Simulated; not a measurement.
# W23Se47: results and run times by method

The system is a supercell of composition W23Se47. A run at the HSE06 level (70 atoms, 1×1×1 shifted k mesh) took 2.4 min, on one NVIDIA H100 GPU and 4 threads of an AMD EPYC 7R13 (Zen 3), building on an earlier run. Every run below took under five minutes.

Cell: 70 atoms, edges of 11.258, 11.258 and 12.826 Å, angles of 90°, 90° and 120°, 20.11 Å³ per atom. Single points with forces, run with an electronic-structure code. Settings: spin-polarised; total moment held. Each run used one NVIDIA H100 GPU and 4 threads of an AMD EPYC 7R13 (Zen 3).

| Method | Basis | k mesh | Gap (eV) | Largest force (eV/Å) | Net moment (μB) | Wall time | Notes |
| --- | --- | --- | --- | --- | --- | --- | --- |
| PBE | PAW (an earlier set), 420 eV | 2×2×2 shifted | 0.06 | 0.179 | 2.00 | 40 s | started from an earlier run; also populations, field gradients and analysis of states |
| r²SCAN | PAW (an earlier set), 500 eV | 2×2×2 shifted | 0.25 | 0.488 | 2.00 | 26 s |  |
| HSE06 | PAW (an earlier set), 420 eV | 1×1×1 shifted | – | 0.633 | – | 2.4 min | started from an earlier run; also populations, field gradients and analysis of states |

No ratio to PBE is drawn for r²SCAN or HSE06, since the runs differ in settings. At one k point in this cell, the results of HSE06 may be off.

Each time is the wall time of a single run on a shared host, where other jobs can slow it. Other jobs may have used the GPU too. The program was a development build of December 2026, and later builds may differ in speed. With spin, its times can include a search for a lower state. Gaps lie between the cell's highest filled and lowest empty level on the k mesh. Results belong to these settings; their convergence is not shown here.
